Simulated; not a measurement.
# C2H3BrO: results and run times by method

C2H3BrO (SMILES OC=CBr) has 7 atoms, and is taken here as neutral and with spin multiplicity 1. A run at the CCSD(T)/def2-TZVP level (159 basis functions) needed 87 s, on 2 threads of an Intel Xeon at 2.5 GHz (Skylake/Cascade Lake). Every run below took under five minutes.

Neighbour distances include: C–Br 1.91 Å, C–O 1.34 Å, C–C 1.33 Å, O–H 0.97 Å. Single points, run with an electronic-structure code. Hardware for each run: 2 threads of an Intel Xeon at 2.5 GHz (Skylake/Cascade Lake).

| Method | Basis | Energy (hartree) | HOMO–LUMO gap (eV) | Wall time | Notes |
| --- | --- | --- | --- | --- | --- |
| r²SCAN-D4 | def2-SVP (89 functions) | −2726.85067 | 5.26 | 3.6 s | no search from other starts |
| HF | STO-3G (36 functions) | −2695.01029 | – | 0.63 s |  |

No cost ratio is given, since the runs differ in settings.

Another geometry was used too. Neighbour distances include: C–Br 1.90 Å, C–O 1.34 Å, C–C 1.35 Å, O–H 0.99 Å. Single point, run with an electronic-structure code. Settings: def2-TZVP (159 functions). CCSD(T) (12 frozen orbitals) took 87 s on 2 threads of an Intel Xeon at 2.5 GHz (Skylake/Cascade Lake). Result: energy −2725.67461 hartree, correlation energy −0.88491 hartree.

The CCSD(T)/def2-TZVP run was launched with `dft run input.yaml --threads 2 --pin off --max-ram 5220MiB --events-out events.jsonl --progress --plain --runs-dir runs`.

Times are wall-clock times, each measured once on a shared host, where other jobs can slow it. The times of the program are those of a development build of December 2026. Unless noted, its times include a search for a lower state from other starts. Results belong to these settings; their convergence is not shown here.
